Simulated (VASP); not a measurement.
# Sc6: results and run times by method

The system is an interface cell of composition Sc6. A run at the r²SCAN level (6 atoms, 16×16×5 k mesh) needed 34 min in VASP, with 2 MPI ranks on an Intel Xeon 6975P-C (Granite Rapids).

Cell: 6 atoms, edges of 3.334, 3.334 and 15.957 Å, angles of 90°, 90° and 120°. Single point with forces and stress, computed with VASP 6.6.1. Settings: plane waves to 520 eV with PAW (Sc_sv); a 16×16×5 k mesh; no spin polarisation. r²SCAN took 34 min with 2 MPI ranks on an Intel Xeon 6975P-C (Granite Rapids). Result: no gap.

Another structure of this composition: 6 atoms, edges of 3.286, 3.286 and 15.609 Å, angles of 90°, 90° and 120°. Single point with forces, stress and fields on a grid, computed with VASP 6.6.1. Settings: plane waves to 230 eV with PAW (Sc_sv); a 16×16×5 k mesh; no spin polarisation. PBE took 56 s with 2 MPI ranks on an Intel Xeon Platinum 8488C (Sapphire Rapids). Result: no gap.

The r²SCAN run was launched with `mpirun -np 2 vasp_std > vasp.out`.

Each time is the wall time of a single run on a host shared with other jobs, which makes it rough. The results hold for the settings shown, and need not be converged.
